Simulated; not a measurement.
# C2H5InOS: results and run times by method

C2H5InOS (SMILES OC=[C](S)[InH2]) has 10 atoms, and is taken here as neutral and with spin multiplicity 1. A run at the CCSD(T)/def2-TZVPP level (255 basis functions) needed 2.5 min, on 4 threads of an Intel Xeon Platinum 8259CL (Cascade Lake). Every run below took under five minutes.

Neighbour distances include: In–C 2.12 Å, C–S 1.78 Å, C–O 1.33 Å, C–C 1.35 Å. Single points, run with an electronic-structure code. Settings: core potential. Each one ran with 4 threads of an Intel Xeon Platinum 8259CL (Cascade Lake).

| Method | Basis | Energy (hartree) | Correlation energy (hartree) | HOMO–LUMO gap (eV) | Dipole (D) | Wall time | Notes |
| --- | --- | --- | --- | --- | --- | --- | --- |
| LDA | def2-TZVPP (255 functions) | −739.84416 | – | 3.17 | – | 1.8 s |  |
| revPBE-D4 | def2-TZVPP (255 functions) | −742.75644 | – | 3.32 | – | 2.6 s |  |
| B97M-V | def2-TZVPP (255 functions) | −742.68025 | – | 3.56 | – | 11 s |  |
| r²SCAN-D4 | def2-TZVPP (255 functions) | −742.75929 | – | 3.71 | 0.79 | 5.5 s | also forces |
| HSE06-D4 | def2-TZVPP (255 functions) | −742.47272 | – | 4.35 | – | 4.5 s |  |
| PBE0-D4 | def2-TZVPP (255 functions) | −742.48982 | – | 5.10 | – | 4.4 s |  |
| ωB97X-V | def2-TZVPP (255 functions) | −742.66663 | – | 9.10 | – | 9.5 s |  |
| PBE-QIDH | def2-TZVPP (255 functions) | −742.16682 | – | – | – | 7.5 s | 12 frozen orbitals |
| MP2 | def2-QZVPP (473 functions) | −741.56464 | −1.27599 | – | – | 23 s | 12 frozen orbitals |
| RPA@PBE | def2-TZVPP (255 functions) | −741.81273 | −1.61673 | – | – | 7.0 s | 12 frozen orbitals |
| CCSD(T) | def2-TZVPP (255 functions) | −741.37516 | −1.10603 | – | – | 2.5 min | 12 frozen orbitals |

With matching settings and hardware, PBE-QIDH/def2-TZVPP took about 4.2 times as long as LDA/def2-TZVPP, RPA@PBE/def2-TZVPP about 3.9 times and CCSD(T)/def2-TZVPP about 84 times. No ratio to LDA/def2-TZVPP is drawn for r²SCAN-D4/def2-TZVPP or MP2/def2-QZVPP, since the runs differ in settings.

The CCSD(T)/def2-TZVPP run was launched with `dft run in.yaml --threads 4 --pin off --events-out ev --progress --plain --max-ram 10444MiB`.

Times are wall-clock times, each measured once on a host shared with other jobs, which makes it rough. The program was a development build of December 2026, and later builds may differ in speed. Unless noted, its times include a search for a lower state from other starts. The results hold for the settings shown, and need not be converged.
